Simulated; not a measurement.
# Timings for CH4AlOSi: HF and r²SCAN

CH4AlOSi (SMILES C[SiH]1[O][Al]1) has 8 atoms, and is taken here as neutral and with spin multiplicity 2. A run at the r²SCAN-D4/def2-SVP level (84 basis functions) finished in 3.6 s, on 2 threads of an Arm Neoverse V1.

Neighbour distances include: Al–Si 2.53 Å, Si–O 1.67 Å, Al–O 1.71 Å, Si–C 1.91 Å. Single points, run with an electronic-structure code. Settings: unrestricted. Each run used 2 threads of an Arm Neoverse V1.

| Method | Basis | Energy (hartree) | Wall time | Notes |
| --- | --- | --- | --- | --- |
| r²SCAN-D4 | def2-SVP (84 functions) | −647.31029 | 3.6 s | no search from other starts |
| HF | STO-3G (32 functions) | −638.17058 | 0.18 s |  |

No ratio is drawn from the two times, since the runs differ in settings.

The r²SCAN-D4/def2-SVP run was launched with `dft run input.yaml --threads 2 --pin off --max-ram 4350MiB --events-out events.jsonl --progress --plain --runs-dir runs`.

Times are wall-clock times, each measured once on a host shared with other jobs, which makes it rough. The times of the program are those of a development build of December 2026. Unless noted, its times include a search for a lower state from other starts. The results hold for the settings shown, and need not be converged.
